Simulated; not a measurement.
# What HF and r²SCAN cost for C5H6B2O

C5H6B2O (SMILES BC1=CC(C=O)=CB1) has 14 atoms, and is taken here as neutral and with spin multiplicity 1. A run at the r²SCAN-D4/def2-SVP level (142 basis functions) took 2.9 s, on 2 threads of an Intel Xeon Platinum 8488C (Sapphire Rapids). Every run below took under ten seconds.

Neighbour distances include: C–O 1.21 Å, C–C 1.35 to 1.48 Å, B–C 1.54 to 1.59 Å, C–H 1.08 to 1.11 Å. Single points, computed with an electronic-structure code. Hardware for each run: 2 threads of an Intel Xeon Platinum 8488C (Sapphire Rapids).

| Method | Basis | Energy (hartree) | HOMO–LUMO gap (eV) | Wall time | Notes |
| --- | --- | --- | --- | --- | --- |
| r²SCAN-D4 | def2-SVP (142 functions) | −318.53940 | 1.59 | 2.9 s | no search from other starts |
| HF | STO-3G (46 functions) | −312.99879 | – | 0.32 s |  |

No ratio is drawn from the two times, since the runs differ in settings.

The r²SCAN-D4/def2-SVP run was launched with `dft run input.yaml --threads 2 --pin off --max-ram 5220MiB --events-out events.jsonl --progress --plain --runs-dir runs`.

Each time is the wall time of a single run on a host shared with other jobs, which makes it rough. The times of the program are those of a development build of December 2026. Unless noted, its times include a search for a lower state from other starts. The results hold for the settings shown, and need not be converged.
